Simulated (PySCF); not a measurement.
C8H13N: results and run times by method

C8H13N (SMILES CC1CCCCC1C#N) has 22 atoms, and is taken here as neutral and with spin multiplicity 1. An NMR calculation at the PBE0/def2-SVP level (191 basis functions) needed 29 s in PySCF, on 1 thread of an Arm Neoverse V1.

Neighbour distances: C–N 1.14 Å, C–C 1.44 to 1.54 Å, C–H 1.09 to 1.10 Å. NMR calculations, computed with PySCF 2.14.0 (with in-house routines). Settings: density fitting. Each run used 1 thread of an Arm Neoverse V1.

Method  Basis                     Mean C shielding (ppm)  Mean H shielding (ppm)  HOMO–LUMO gap (eV)  Wall time
BP86    pcSseg-1 (218 functions)  140.7                   30.03                   7.39                67 s
PBE0    def2-SVP (191 functions)  158.9                   30.34                   9.77                29 s

No ratio is drawn from the two times, since the runs differ in settings.

Times are wall-clock times, each measured once on a shared host, where other jobs can slow it. Results belong to these settings; their convergence is not shown here.
